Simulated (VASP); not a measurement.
# How long does HSE06 take for Be4SeS3?

The system is a periodic cell of composition Be4SeS3. A run at the HSE06 level (64 atoms, 1×1×1 k mesh) took 14 min in VASP, with 1 MPI rank on an AMD EPYC (Zen 5).

Cell: 64 atoms, space group P1, edges of 9.821 Å, angles of 90°, 14.80 Å³ per atom. Single points with forces and stress, computed with VASP 6.6.1. Settings: no spin polarisation.
- PBEsol (plane waves to 600 eV with PAW (Be, S, Se); 1×1×1 shifted mesh; symmetry off): 29 min with 1 MPI rank on a virtual AMD Turin; gap 3.42 eV, pressure 0.2 GPa, largest force 0.066 eV/Å
- r²SCAN (plane waves to 660 eV with PAW (Be, S, Se); 1×1×1 mesh; also fields on a grid): 30 min with 1 MPI rank on a virtual AMD Turin; gap 3.20 eV, pressure 2.8 GPa, largest force 0.085 eV/Å
- HSE06 (plane waves to 520 eV with PAW (Be, S, Se); 1×1×1 mesh; PRECFOCK = Fast): 14 min with 1 MPI rank on an AMD EPYC (Zen 5); gap 3.68 eV, pressure 1.3 GPa, largest force 0.089 eV/Å

No ratio to PBEsol is drawn for r²SCAN or HSE06, since the runs differ in hardware or settings. The times of r²SCAN and HSE06 include a first step with PBE, which took 7.7 min and 3.0 min. A busy host probably lengthened the runs of PBEsol and r²SCAN.

Each step of the HSE06 run was launched with `mpirun -np 1 vasp_gam > vasp.out`.

Times are wall-clock times, each measured once on a host shared with other jobs, which makes it rough. Gaps are read on the k mesh, which can miss the band edges. The results hold for the settings shown, and need not be converged.
